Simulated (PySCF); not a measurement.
C6H4FNO2 at 4 levels of theory: results, times and hardware

C6H4FNO2 (SMILES O=[N+]([O-])c1cccc(F)c1) has 14 atoms, and is taken here as neutral and with spin multiplicity 1. An NMR calculation at the PBE0/pcSseg-2 level (416 basis functions) needed 1.8 min in PySCF, on 2 threads of an Intel Xeon at 2.7 GHz. Every run below took under five minutes.

Neighbour distances include: N–O 1.21 Å, C–F 1.33 Å, C–N 1.47 Å, C–C 1.38 to 1.39 Å. NMR calculations, run with PySCF 2.14.0 (with in-house routines). Settings: pcSseg-2 (416 functions); density fitting. Each one ran with 2 threads of an Intel Xeon at 2.7 GHz.

Method   Mean C shielding (ppm)  Mean H shielding (ppm)  HOMO–LUMO gap (eV)  Wall time  Notes
KT3      52.0                    23.83                   3.44                1.9 min
B97-2    45.5                    23.58                   5.02                99 s
PBE0     43.4                    23.39                   5.32                1.8 min    also field gradients
ωB97X-D  42.0                    23.48                   8.82                2.3 min

On like hardware and at like settings, ωB97X-D took about 1.2 times as long as KT3. No ratio to KT3 is drawn for PBE0, since the runs differ in settings.

Times are wall-clock times, each measured once on a shared host, where other jobs can slow it. Results belong to these settings; their convergence is not shown here.
